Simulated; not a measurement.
# Timings for CH4BF: r²SCAN, PBE0 and more

CH4BF has 7 atoms, and is taken here as neutral and with spin multiplicity 1. A geometry optimisation at the PBE0/def2-SVP level (62 basis functions) finished in 4.5 s, on 1 thread of an AMD EPYC 9R45 (Zen 5).

Neighbour distances: B–F 1.24 Å, C–H 1.08 to 1.09 Å. No bond of normal length joins CH4 and BF, which come within 2.44 Å. Single points, computed with an electronic-structure code. Each run used 2 threads of an Arm Neoverse V1.

| Method | Basis | Energy (hartree) | Wall time | Notes |
| --- | --- | --- | --- | --- |
| r²SCAN-D4 | def2-SVP (62 functions) | −164.94688 | 0.72 s | no search from other starts |
| HF | STO-3G (19 functions) | −162.08242 | 0.06 s |  |

No ratio is drawn from the two times, since the runs differ in settings.

Neighbour distances at the start: B–F 1.27 Å, C–H 1.10 Å. No bond of normal length joins BF and CH4, which come within 2.39 Å. Geometry optimisation, run with an electronic-structure code. Settings: def2-SVP (62 functions). PBE0 took 4.5 s on 1 thread of an AMD EPYC 9R45 (Zen 5). Result: energy −164.85641 hartree, dipole 1.20 D.

The PBE0/def2-SVP run was launched with `dft run input.yaml --threads 1 --pin off --max-ram 2048MiB --backend cpu --events-out ev --progress --plain --runs-dir out`.

Times are wall-clock times, each measured once on a host shared with other jobs, which makes it rough. The program was a development build of December 2026, and later builds may differ in speed. Unless noted, its times include a search for a lower state from other starts. Results belong to these settings; their convergence is not shown here.
